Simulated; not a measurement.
# Timings for Au2F2: PBE, CCSD(T) and more

Au2F2 has 4 atoms, and is taken here with a charge of −1 and with spin multiplicity 4, which need not be its ground state. A run at the CCSD(T)/def2-SVPD level (116 basis functions) finished in 3.6 min, on 4 threads of an Intel Xeon at 2.5 GHz, building on an earlier run. Every run below took under five minutes.

Neighbour distances: Au–Au 2.62 Å, Au–F 2.06 Å. Single points, run with an electronic-structure code. Settings: unrestricted; no search from other starts; core potential; started from an earlier run. Each run used 4 threads of an Intel Xeon at 2.5 GHz.

| Method | Basis | Energy (hartree) | Correlation energy (hartree) | Wall time | Notes |
| --- | --- | --- | --- | --- | --- |
| PBE-D4 | def2-TZVPD (166 functions) | −471.16804 | – | 10 s |  |
| r²SCAN-D4 | def2-TZVPD (166 functions) | −471.30456 | – | 21 s |  |
| HF | def2-TZVPD (166 functions) | −468.51527 | – | 24 s |  |
| PBE0-D4 | def2-TZVPD (166 functions) | −471.04878 | – | 12 s |  |
| ωB97M-V | def2-TZVPD (166 functions) | −471.01184 | – | 42 s |  |
| ωB97X-V | def2-TZVPD (166 functions) | −471.09123 | – | 37 s |  |
| MP2 | def2-TZVPD (166 functions) | −469.90044 | −1.38516 | 7.5 s | 2 frozen orbitals |
| RPA@PBE | def2-TZVPD (166 functions) | −470.33931 | −1.92534 | 11 s | 2 frozen orbitals |
| CCSD(T) | def2-SVPD (116 functions) | −469.39795 | −1.13444 | 3.6 min | 2 frozen orbitals |

No ratio to PBE-D4/def2-TZVPD is drawn for the higher levels, because of different settings or a start from an earlier run.

The CCSD(T)/def2-SVPD run was launched with `dft run in.yaml --threads 4 --pin off --events-out ev --progress --plain --max-ram 3916MiB`.

Times are wall-clock times, each measured once on a shared host, where other jobs can slow it. The times of the program are those of a development build of December 2026. The results hold for the settings shown, and need not be converged.
